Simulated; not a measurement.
# Si3H8O3 at 11 levels of theory: results, times and hardware

Si3H8O3 has 14 atoms, and is taken here as neutral and with spin multiplicity 1. A run at the CCSD(T)/def2-TZVPP level (331 basis functions) finished in 6.5 s, on one NVIDIA H100 GPU and 4 threads of an AMD EPYC 7R13 (Zen 3). Every run below took under ten seconds.

Neighbour distances: Si–O 1.62 to 1.64 Å, Si–H 1.47 to 1.49 Å, O–H 0.96 Å. The geometry need not be a minimum. Single points, run with an electronic-structure code. Hardware for each run: one NVIDIA H100 GPU and 4 threads of an AMD EPYC 7R13 (Zen 3).

| Method | Basis | Energy (hartree) | Correlation energy (hartree) | HOMO–LUMO gap (eV) | Wall time | Notes |
| --- | --- | --- | --- | --- | --- | --- |
| BLYP-D4 | def2-TZVPP (331 functions) | −1099.29728 | – | – | 3.5 s |  |
| PBE-D4 | def2-TZVPP (331 functions) | −1098.62526 | – | – | 3.1 s |  |
| B97M-V | def2-TZVPP (331 functions) | −1099.04007 | – | – | 3.7 s |  |
| r²SCAN-D4 | def2-TZVPP (331 functions) | −1099.14336 | – | – | 3.4 s |  |
| B3LYP-D4 | def2-TZVPP (331 functions) | −1099.42200 | – | – | 2.7 s |  |
| PBE0-D4 | def2-TZVPP (331 functions) | −1098.72131 | – | 8.81 | 3.2 s |  |
| ωB97M-V | def2-TZVPP (331 functions) | −1099.19359 | – | – | 3.0 s |  |
| PBE-QIDH | def2-TZVPP (331 functions) | −1098.44011 | – | – | 2.6 s | 18 frozen orbitals |
| MP2 | def2-QZVPP (621 functions) | −1097.65024 | −1.15896 | – | 4.4 s | 18 frozen orbitals |
| RPA@PBE | def2-TZVPP (331 functions) | −1098.14405 | −1.78195 | – | 3.0 s | 18 frozen orbitals |
| CCSD(T) | def2-TZVPP (331 functions) | −1097.61356 | −1.16297 | – | 6.5 s | 18 frozen orbitals |

No ratio to PBE-D4/def2-TZVPP is drawn for the higher levels, because of different settings or a GPU on a shared host.

The CCSD(T)/def2-TZVPP run was launched with `dft run in.yaml --threads 4 --pin off --events-out ev --progress --plain --max-ram 63488MiB --backend cuda --devices 0, --max-vram 37GiB`.

Each time is the wall time of a single run on a host shared with other jobs, which makes it rough. Other jobs may have used the GPU too. The times of the program are those of a development build of December 2026. Unless noted, its times include a search for a lower state from other starts. The results hold for the settings shown, and need not be converged.
